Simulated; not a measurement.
# C3H7FSn at 2 levels of theory: results, times and hardware

C3H7FSn (SMILES C[CH](C)[Sn][F]) has 12 atoms, and is taken here as neutral and with spin multiplicity 3, which need not be its ground state. A run at the B2GP-PLYP/ANO-RCC-VTZP level (286 basis functions) took 2.2 min, on 4 threads of an Arm Neoverse V2. Every run below took under five minutes.

Neighbour distances: Sn–F 2.06 Å, Sn–C 2.32 Å, C–C 1.53 Å, C–H 1.09 to 1.10 Å. Single point, computed with an electronic-structure code. Settings: def2-SVP (117 functions); unrestricted; no search from other starts; core potential. r²SCAN-D4 took 5.1 s on 2 threads of an Arm Neoverse V1. Result: energy −432.42671 hartree.

Another geometry was used too. Neighbour distances: Sn–F 1.96 Å, Sn–C 2.20 Å, C–C 1.52 Å, C–H 1.09 to 1.10 Å. Single point with forces, computed with an electronic-structure code. Settings: ANO-RCC-VTZP (286 functions); unrestricted. B2GP-PLYP (22 frozen orbitals) took 2.2 min on 4 threads of an Arm Neoverse V2. Result: energy −6394.07977 hartree.

The B2GP-PLYP/ANO-RCC-VTZP run was launched with `dft run in.yaml --threads 4 --pin off --events-out ev --progress --plain --max-ram 10444MiB`.

Times are wall-clock times, each measured once on a host shared with other jobs, which makes it rough. The times of the program are those of a development build of December 2026. Unless noted, its times include a search for a lower state from other starts. Results belong to these settings; their convergence is not shown here.
